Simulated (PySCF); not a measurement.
# What BP86 and B3LYP cost for C3H2N3OS3Sm

C3H2N3OS3Sm has 13 atoms, and is taken here as neutral and with spin multiplicity 1. A run at the B3LYP level (195 basis functions) finished in 42 s in PySCF, on 4 threads of an Intel Xeon at 2.5 GHz (Skylake/Cascade Lake), building on an earlier run. Every run below took under a minute.

Neighbour distances include: Sm–O 2.45 Å, Sm–N 2.25 to 2.26 Å, C–S 1.58 Å, C–N 1.20 Å. Single points with forces, computed with PySCF 2.14.0. Settings: Sm lcecp-1-SVP with ECP51, N def2-SVP, C def2-SVP, S def2-SVP, O def2-SVP, H def2-SVP (195 functions); density fitting; 5 f electrons in the core, outside the multiplicity; started from an earlier run. Each one ran with 4 threads of an Intel Xeon at 2.5 GHz (Skylake/Cascade Lake).

| Method | Energy (hartree) | HOMO–LUMO gap (eV) | Dipole (D) | Wall time |
| --- | --- | --- | --- | --- |
| BP86 | −1584.06987 | 3.40 | 6.50 | 39 s |
| B3LYP | −1583.93011 | 4.60 | 6.57 | 42 s |

No ratio is drawn from the two times, because of a start from an earlier run.

The B3LYP run was launched with `OMP_NUM_THREADS=4 python run.py`.

Times are wall-clock times, each measured once on a shared host, where other jobs can slow it. Results belong to these settings; their convergence is not shown here.
